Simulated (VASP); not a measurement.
# SnC17H24: results and run times by method

The system is a wire of composition SnC17H24. A run at the HSE06 level (42 atoms, 1×1×1 k mesh) finished in 43 min in VASP, with 1 MPI rank on an Intel Xeon.

Cell: 42 atoms, edges of 16.200, 16.200 and 7.539 Å, angles of 90°. Single points with forces and stress, computed with VASP 6.6.1. Settings: plane waves to 520 eV with PAW (C, H, Sn_d); no spin polarisation. Each run used 1 MPI rank on an Intel Xeon.
- PBEsol (1×1×2 mesh): 15 min; gap 2.61 eV, largest force 0.040 eV/Å
- HSE06 (1×1×1 mesh; PRECFOCK = Fast; also fields on a grid): 43 min; gap 3.49 eV, largest force 0.390 eV/Å

No ratio is drawn from the two times, since the runs differ in settings. The time of HSE06 includes a first step with PBE, which took 6.2 min.

Each step of the HSE06 run was launched with `mpirun -np 1 vasp_gam > vasp.out`.

Times are wall-clock times, each measured once on a shared host, where other jobs can slow it. Gaps lie between the cell's highest filled and lowest empty level on the k mesh. The 1×1×1 mesh is coarse, and a denser one would cost more. The results hold for the settings shown, and need not be converged.
